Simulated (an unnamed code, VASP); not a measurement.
# Ga: results and run times by method

The system is a crystal of composition Ga. A run at the B3LYP level (1 atom, 7×7×7 k mesh) needed 13 s in the unnamed code, on 2 threads of an Intel Xeon at 2.7 GHz.

Cell: 1 atom, space group I4/mmm, edges of 3.029 Å, angles of 125.6°, 125.6° and 80.5°, 17.72 Å³ per atom. Single points with forces and stress, computed with the unnamed code. Settings: no spin polarisation.

| Method | Basis | k mesh | Gap (eV) | Pressure (GPa) | Wall time | Hardware | Notes |
| --- | --- | --- | --- | --- | --- | --- | --- |
| PBE | all-electron LAPW | 6×6×6 | none | 4.2 | 2.4 s | 1 thread, Arm Neoverse V1 |  |
| r²SCAN | PAW, 500 eV | 13×13×13 | none | 0.2 | 3.9 s | 2 threads, Arm Neoverse V2 | also bands on a path and band characters |
| HF | PAW, 420 eV | 7×7×7 | none | 10.3 | 30 s | 1 × NVIDIA H100 + 2 threads, AMD EPYC 7R13 (Zen 3) | also fields on a grid |
| B3LYP | PAW, 420 eV | 7×7×7 | none | 7.4 | 13 s | 2 threads, Intel Xeon at 2.7 GHz |  |
| r²SCAN50 | PAW, 500 eV | 7×7×7 | none | 0.0 | 25 s | 1 × NVIDIA H100 + 2 threads, AMD EPYC 7R13 (Zen 3) | also fields on a grid |
| r²SCANh | PAW, 500 eV | 7×7×7 | none | 0.5 | 15 s | 1 × NVIDIA H100 + 2 threads, AMD EPYC 7R13 (Zen 3) | also fields on a grid |

No ratio to PBE is drawn for the higher levels, since the runs differ in hardware and settings.

The starting cell is the same as above. Relaxations of cell and atoms, computed with VASP 6.6.1. Settings: plane waves to 600 eV with PAW (Ga_d); no spin polarisation. Each one ran with 1 MPI rank on an Intel Xeon 6975P-C (Granite Rapids).

| Method | k mesh | Relaxed volume (Å³/atom) | Gap (eV) |
| --- | --- | --- | --- |
| PBE-D3(BJ) | 13×13×13 | 17.87 | none |
| r²SCAN | 12×12×12 | 17.89 | none |

The starting cell is the same as at the start above. Relaxations of cell and atoms, computed with the unnamed code. Settings: plane waves to 420 eV with PAW; no spin polarisation.

| Method | k mesh | Relaxed volume (Å³/atom) | Gap (eV) | Wall time | Hardware | Notes |
| --- | --- | --- | --- | --- | --- | --- |
| PBE | 13×13×13 | 18.94 | none | 19 s | 2 threads, Arm Neoverse V1 | also fields on a grid |
| B3LYP | 7×7×7 | 20.14 | none | 84 s | 1 × NVIDIA H100 + 2 threads, AMD EPYC 7R13 (Zen 3) |  |

No cost ratio is given, since the runs differ in hardware and settings.

The B3LYP (single point) run was launched with `dft run input.yaml --threads 2 --pin off --max-ram 5632MiB --backend cpu --events-out ev --progress --plain --runs-dir out`.

Times are wall-clock times, each measured once on a shared host, where other jobs can slow it. Other jobs may have used the GPU too. The unnamed code was a development build of December 2026, and later builds may differ in speed. The 6×6×6 and 7×7×7 meshes are coarse, and a denser one would cost more. The results hold for the settings shown, and need not be converged.
